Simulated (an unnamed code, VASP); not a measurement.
# BaH5O3Br: results and run times by method

The system is a crystal of composition BaH5O3Br. A run at the HSE06 level (20 atoms, 4×4×2 k mesh) finished in 4.7 min in the unnamed code, on 6 threads of an Intel Xeon Platinum 8488C (Sapphire Rapids).

Cell: 20 atoms, space group P4/nmm, edges of 4.581, 4.581 and 11.845 Å, angles of 90°, 12.43 Å³ per atom. Single points with forces, stress, DOS, Bader charges, populations and fields on a grid, run with the unnamed code. Settings: no spin polarisation. Each one ran with 6 threads of an Intel Xeon Platinum 8488C (Sapphire Rapids).

| Method | Basis | k mesh | Gap (eV) | Pressure (GPa) | Largest force (eV/Å) | Wall time | Notes |
| --- | --- | --- | --- | --- | --- | --- | --- |
| r²SCAN | PAW (an earlier set), 500 eV | 6×6×4 | 5.49 | 0.0 | 0.004 | 93 s | also bands on a path |
| HSE06 | PAW (an earlier set), 420 eV | 4×4×2 | 6.31 | 0.1 | 0.222 | 4.7 min | also bands on a path |
| PBE0 | PAW (an earlier set), 420 eV | 4×4×2 | 7.03 | 0.0 | 0.222 | 2.2 min |  |

No ratio to r²SCAN is drawn for HSE06 or PBE0, since the runs differ in settings.

Another cell: 20 atoms, space group P4/nmm, edges of 4.557, 4.557 and 11.718 Å, angles of 90°, 12.17 Å³ per atom. Single points with forces and stress, computed with VASP 6.6.1. Settings: a 5×5×2 k mesh; no spin polarisation. Hardware for each run: 1 MPI rank on an AMD EPYC 7R13 (Zen 3).

| Method | Basis | Gap (eV) | Pressure (GPa) | Largest force (eV/Å) | Notes |
| --- | --- | --- | --- | --- | --- |
| PBE | PAW (Ba_sv, Br, H, O), 600 eV | 4.95 | 2.3 | 0.114 |  |
| r²SCAN | PAW (Ba_sv, Br, H, O), 580 eV | 5.53 | 0.2 | 0.485 | also field gradients |

Starting cell: 20 atoms, space group P4/nmm, edges of 4.557, 4.557 and 11.718 Å, angles of 90°, 12.17 Å³ per atom. Relaxation of cell and atoms, run with the unnamed code. Settings: plane waves to 500 eV with PAW (an earlier set); a 6×6×4 k mesh; no spin polarisation. r²SCAN took 1.7 min on 6 threads of an Intel Xeon Platinum 8488C (Sapphire Rapids). Result: relaxed volume 12.43 Å³/atom, gap 5.49 eV.

The HSE06 run was launched with `dft run input.yaml --threads 6 --pin off --max-ram 14336MiB --backend cpu --events-out ev --progress --plain --runs-dir out`.

Times are wall-clock times, each measured once on a shared host, where other jobs can slow it. The unnamed code was a development build of December 2026, and later builds may differ in speed. Gaps are read on the k mesh, which can miss the band edges. The results hold for the settings shown, and need not be converged.
